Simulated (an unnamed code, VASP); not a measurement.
# How long does r²SCAN take for Cd12Se12?

The system is a slab of composition Cd12Se12. A relaxation of the atoms at the r²SCAN+rVV10 level (24 atoms, 4×4×1 k mesh) took 25 min in the unnamed code, on 4 threads of an Intel Xeon Platinum 8259CL (Cascade Lake).

Starting cell: 24 atoms, edges of 7.042, 7.477 and 24.793 Å, angles of 90°. Relaxation of the atoms, computed with the unnamed code. Settings: plane waves to 500 eV with PAW (an earlier set); a 4×4×1 k mesh; no spin polarisation. r²SCAN+rVV10 took 25 min on 4 threads of an Intel Xeon Platinum 8259CL (Cascade Lake). Result: gap 1.70 eV.

Another structure of this composition: 24 atoms, edges of 7.151, 7.594 and 24.961 Å, angles of 90°. Single point with forces and stress, computed with VASP 6.6.1. Settings: plane waves to 400 eV with PAW (Cd, Se); a 3×3×1 k mesh; no spin polarisation; PBE. Result: gap 1.24 eV, largest force 0.032 eV/Å.

The r²SCAN+rVV10 run was launched with `dft run input.yaml --threads 4 --pin off --max-ram 12288MiB --backend cpu --events-out ev --progress --plain --runs-dir out`.

Times are wall-clock times, each measured once on a shared host, where other jobs can slow it. The unnamed code was a development build of December 2026, and later builds may differ in speed. Gaps lie between the cell's highest filled and lowest empty level on the k mesh. Results belong to these settings; their convergence is not shown here.
